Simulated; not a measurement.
# How long does r²SCAN take for C2H8BClO?

C2H8BClO (SMILES CC(Cl)[BH2-][OH2+]) has 13 atoms, and is taken here as neutral and with spin multiplicity 1. A run at the r²SCAN-D4/def2-SVP level (114 basis functions) took 2.3 s, on 2 threads of an Arm Neoverse V1. Every run below took under ten seconds.

Neighbour distances include: C–Cl 1.84 Å, B–O 1.63 Å, C–C 1.52 Å, B–C 1.64 Å. Single points, computed with an electronic-structure code. Each one ran with 2 threads of an Arm Neoverse V1.

| Method | Basis | Energy (hartree) | HOMO–LUMO gap (eV) | Wall time | Notes |
| --- | --- | --- | --- | --- | --- |
| r²SCAN-D4 | def2-SVP (114 functions) | −640.88758 | 6.97 | 2.3 s | no search from other starts |
| HF | STO-3G (37 functions) | −632.28448 | – | 0.18 s |  |

No cost ratio is given, since the runs differ in settings.

The r²SCAN-D4/def2-SVP run was launched with `dft run input.yaml --threads 2 --pin off --max-ram 5220MiB --events-out events.jsonl --progress --plain --runs-dir runs`.

Each time is the wall time of a single run on a host shared with other jobs, which makes it rough. The times of the program are those of a development build of December 2026. Unless noted, its times include a search for a lower state from other starts. Results belong to these settings; their convergence is not shown here.
